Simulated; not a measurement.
# What MP2 and CCSD(T) cost for C3H8F2OSi2

C3H8F2OSi2 (SMILES C=C[SiH](F)OC[SiH2]F) has 16 atoms, and is taken here as neutral and with spin multiplicity 3, which need not be its ground state. A run at the CCSD(T)/def2-SVP level (160 basis functions) needed 4.6 min, on 4 threads of an Arm Neoverse V1. Every run below took under five minutes.

Neighbour distances include: Si–F 1.63 to 1.64 Å, Si–O 1.65 Å, Si–C 1.85 to 1.90 Å, C–O 1.42 Å. Single points, run with an electronic-structure code. Settings: unrestricted. Each one ran with 4 threads of an Arm Neoverse V1.

| Method | Basis | Energy (hartree) | Correlation energy (hartree) | Wall time | Notes |
| --- | --- | --- | --- | --- | --- |
| MP2 | def2-TZVPP (382 functions) | −971.57182 | −1.42102 | 26 s | 16 frozen orbitals |
| CCSD(T) | def2-SVP (160 functions) | −970.65634 | −1.20524 | 4.6 min | 16 frozen orbitals |

No ratio is drawn from the two times, since the runs differ in settings.

The CCSD(T)/def2-SVP run was launched with `dft run input.yaml --threads 4 --pin off --max-ram 7830MiB --events-out events.jsonl --progress --plain --runs-dir runs`.

Times are wall-clock times, each measured once on a host shared with other jobs, which makes it rough. The times of the program are those of a development build of December 2026. Unless noted, its times include a search for a lower state from other starts. Results belong to these settings; their convergence is not shown here.
